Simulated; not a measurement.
# How long does r²SCAN take for Sn2SiC3?

The system is a crystal of composition Sn2SiC3. A relaxation of cell and atoms at the r²SCAN level (12 atoms, 6×6×6 k mesh) took 11 min, on 2 threads of an Arm Neoverse N1.

Starting cell: 12 atoms, space group Cmc2_1, edges of 5.573, 5.891 and 5.891 Å, angles of 120°, 90° and 90°, 13.96 Å³ per atom. Relaxation of cell and atoms, computed with an electronic-structure code. Settings: plane waves to 500 eV with PAW; a 6×6×6 k mesh; no spin polarisation. r²SCAN took 11 min on 2 threads of an Arm Neoverse N1. Result: relaxed volume 13.85 Å³/atom, gap 2.54 eV.

Starting cell: 12 atoms, space group Cmc2_1, edges of 5.613, 5.931 and 5.931 Å, angles of 120°, 90° and 90°, 14.25 Å³ per atom. Relaxation of cell and atoms, run with an electronic-structure code. Settings: plane waves to 420 eV with PAW; a 6×6×6 k mesh; no spin polarisation. PBE took 3.8 min on 2 threads of an Intel Xeon Platinum 8259CL (Cascade Lake). Result: relaxed volume 14.13 Å³/atom, gap 2.10 eV.

The r²SCAN run was launched with `dft run input.yaml --threads 2 --pin off --max-ram 5120MiB --backend cpu --events-out ev --progress --plain --runs-dir out`.

Each time is the wall time of a single run on a host shared with other jobs, which makes it rough. The times of the program are those of a development build of December 2026. Gaps are read on the k mesh, which can miss the band edges. The results hold for the settings shown, and need not be converged.
